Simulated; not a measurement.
# C3H7F3N2Si: results and run times by method

C3H7F3N2Si (SMILES FC(F)(F)[SiH]1NCCN1) has 16 atoms, and is taken here as neutral and with spin multiplicity 1. A run at the CCSD(T)/def2-SVP level (165 basis functions) finished in 98 s, on 4 threads of an Arm Neoverse V1.

Neighbour distances include: Si–N 1.72 to 1.73 Å, Si–C 1.93 Å, C–F 1.35 to 1.36 Å, C–N 1.46 to 1.47 Å. Single points, run with an electronic-structure code. Each one ran with 4 threads of an Arm Neoverse V1.

| Method | Basis | Energy (hartree) | Correlation energy (hartree) | Wall time | Notes |
| --- | --- | --- | --- | --- | --- |
| MP2 | def2-TZVPP (388 functions) | −815.88206 | −1.76858 | 15 s | 13 frozen orbitals |
| CCSD(T) | def2-SVP (165 functions) | −814.84362 | −1.47309 | 98 s | 13 frozen orbitals |

No cost ratio is given, since the runs differ in settings.

Another geometry was used too. Neighbour distances include: Si–N 1.70 to 1.71 Å, Si–C 1.94 Å, C–F 1.35 Å, C–N 1.45 Å. Single point, run with an electronic-structure code. Settings: def2-SVP (165 functions); no search from other starts. r²SCAN-D4 took 2.8 s on 4 threads of an Arm Neoverse V1. Result: energy −816.32807 hartree.

The CCSD(T)/def2-SVP run was launched with `dft run input.yaml --threads 4 --pin off --max-ram 7830MiB --events-out events.jsonl --progress --plain --runs-dir runs`.

Times are wall-clock times, each measured once on a host shared with other jobs, which makes it rough. The times of the program are those of a development build of December 2026. Unless noted, its times include a search for a lower state from other starts. Results belong to these settings; their convergence is not shown here.
